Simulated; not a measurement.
# BSi2H5Cl at 4 levels of theory: results, times and hardware

BSi2H5Cl (SMILES [SiH3][SiH]BCl) has 9 atoms, and is taken here as neutral and with spin multiplicity 2. A run at the CCSD(T)/def2-SVP level (93 basis functions) finished in 9.9 s, on 2 threads of an Intel Xeon Platinum 8259CL (Cascade Lake). Every run below took under a minute.

Neighbour distances include: Si–Si 2.33 Å, B–Cl 1.76 Å, B–Si 1.95 Å, Si–H 1.49 Å. Single points, computed with an electronic-structure code. Settings: unrestricted. Each one ran with 2 threads of an Intel Xeon Platinum 8259CL (Cascade Lake).

| Method | Basis | Energy (hartree) | Correlation energy (hartree) | Dipole (D) | Wall time | Notes |
| --- | --- | --- | --- | --- | --- | --- |
| PBE0 | def2-TZVPD (214 functions) | −1066.62520 | – | 1.37 | 12 s | also forces |
| MP2 | def2-TZVPP (227 functions) | −1065.50786 | −0.51895 | – | 7.8 s | 16 frozen orbitals |
| CCSD(T) | def2-SVP (93 functions) | −1065.07924 | −0.47670 | – | 9.9 s | 16 frozen orbitals |

No ratio to PBE0/def2-TZVPD is drawn for MP2/def2-TZVPP or CCSD(T)/def2-SVP, since the runs differ in settings.

Another geometry was used too. Neighbour distances include: Si–Si 2.30 Å, B–Cl 1.75 Å, B–Si 1.90 Å, Si–H 1.47 to 1.48 Å. Single point, computed with an electronic-structure code. Settings: def2-SVP (93 functions); unrestricted; no search from other starts. r²SCAN-D4 took 2.6 s on 2 threads of an Intel Xeon Platinum 8259CL (Cascade Lake). Result: energy −1066.57243 hartree.

The CCSD(T)/def2-SVP run was launched with `dft run input.yaml --threads 2 --pin off --max-ram 4350MiB --events-out events.jsonl --progress --plain --runs-dir runs`.

Each time is the wall time of a single run on a host shared with other jobs, which makes it rough. The program was a development build of December 2026, and later builds may differ in speed. Unless noted, its times include a search for a lower state from other starts. Results belong to these settings; their convergence is not shown here.
